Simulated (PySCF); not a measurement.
# The cost of calculations on C3H10Ge2O

C3H10Ge2O (SMILES C=[C](C)[GeH2][O][GeH3]) has 16 atoms, and is taken here as neutral and with spin multiplicity 1. A TDDFT calculation at the PBE0/pcSseg-1 level (200 basis functions) finished in 36 s in PySCF, on 1 thread of an Arm Neoverse V1. Every run below took under a minute.

Neighbour distances include: Ge–O 1.73 to 1.76 Å, Ge–C 1.97 Å, C–C 1.32 to 1.49 Å, Ge–H 1.49 to 1.51 Å. TDDFT calculations with polarisability, run with PySCF 2.14.0 (with in-house routines). Settings: density fitting. Hardware for each run: 1 thread of an Arm Neoverse V1.

| Method | Basis | Lowest singlet excitation (eV) | HOMO–LUMO gap (eV) | Wall time | Notes |
| --- | --- | --- | --- | --- | --- |
| LDA | def2-SVPD (239 functions) | 4.94 | 4.87 | 43 s | 3 singlets and 5 triplets |
| PBE0 | pcSseg-1 (200 functions) | 6.20 | 7.33 | 36 s | 1 singlet and 5 triplets; continuum solvent, dimethylsulfoxide |

No ratio is drawn from the two times, since the runs differ in settings.

Times are wall-clock times, each measured once on a host shared with other jobs, which makes it rough. Results belong to these settings; their convergence is not shown here.
